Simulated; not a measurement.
# C4H2BrClO: results and run times by method

C4H2BrClO (SMILES Clc1ccoc1Br) has 9 atoms, and is taken here as neutral and with spin multiplicity 1. A run at the CCSD(T)/def2-SVP level (130 basis functions) finished in 1.8 min, on 2 threads of an AMD EPYC (Zen 3). Every run below took under five minutes.

Neighbour distances include: C–Br 1.86 Å, C–Cl 1.72 Å, C–O 1.35 to 1.36 Å, C–C 1.36 to 1.44 Å. Single points, run with an electronic-structure code. Each run used 2 threads of an AMD EPYC (Zen 3).
- MP2 (def2-TZVPP, 273 functions; 19 frozen orbitals): 47 s; energy −3260.78389 hartree, correlation energy −1.32251 hartree
- CCSD(T) (def2-SVP, 130 functions; 19 frozen orbitals): 1.8 min; energy −3259.85539 hartree, correlation energy −1.13086 hartree

No cost ratio is given, since the runs differ in settings.

Another geometry was used too. Neighbour distances include: C–Br 1.86 Å, C–Cl 1.70 Å, C–O 1.34 Å, C–C 1.36 to 1.42 Å. Single point, run with an electronic-structure code. Settings: def2-SVP (130 functions); no search from other starts. r²SCAN-D4 took 7.2 s on 2 threads of an AMD EPYC (Zen 3). Result: energy −3262.38547 hartree, HOMO–LUMO gap 4.78 eV.

The CCSD(T)/def2-SVP run was launched with `dft run input.yaml --threads 2 --pin off --max-ram 5220MiB --events-out events.jsonl --progress --plain --runs-dir runs`.

Each time is the wall time of a single run on a host shared with other jobs, which makes it rough. The times of the program are those of a development build of December 2026. Unless noted, its times include a search for a lower state from other starts. Results belong to these settings; their convergence is not shown here.
